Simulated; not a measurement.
# What HF and r²SCAN cost for C2H3LiMgO

C2H3LiMgO has 8 atoms, and is taken here as neutral and with spin multiplicity 1. A run at the r²SCAN-D4/def2-SVP level (84 basis functions) finished in 1.7 s, on 2 threads of an Arm Neoverse V1. Every run below took under ten seconds.

Neighbour distances include: Mg–O 1.91 Å, Mg–C 2.09 to 2.50 Å, Li–Mg 2.71 Å, C–O 1.26 Å. Single points, run with an electronic-structure code. Hardware for each run: 2 threads of an Arm Neoverse V1.

| Method | Basis | Energy (hartree) | Wall time | Notes |
| --- | --- | --- | --- | --- |
| r²SCAN-D4 | def2-SVP (84 functions) | −360.40564 | 1.7 s | no search from other starts |
| HF | STO-3G (32 functions) | −354.76088 | 0.12 s |  |

No cost ratio is given, since the runs differ in settings.

The r²SCAN-D4/def2-SVP run was launched with `dft run input.yaml --threads 2 --pin off --max-ram 4350MiB --events-out events.jsonl --progress --plain --runs-dir runs`.

Times are wall-clock times, each measured once on a shared host, where other jobs can slow it. The program was a development build of December 2026, and later builds may differ in speed. Unless noted, its times include a search for a lower state from other starts. The results hold for the settings shown, and need not be converged.
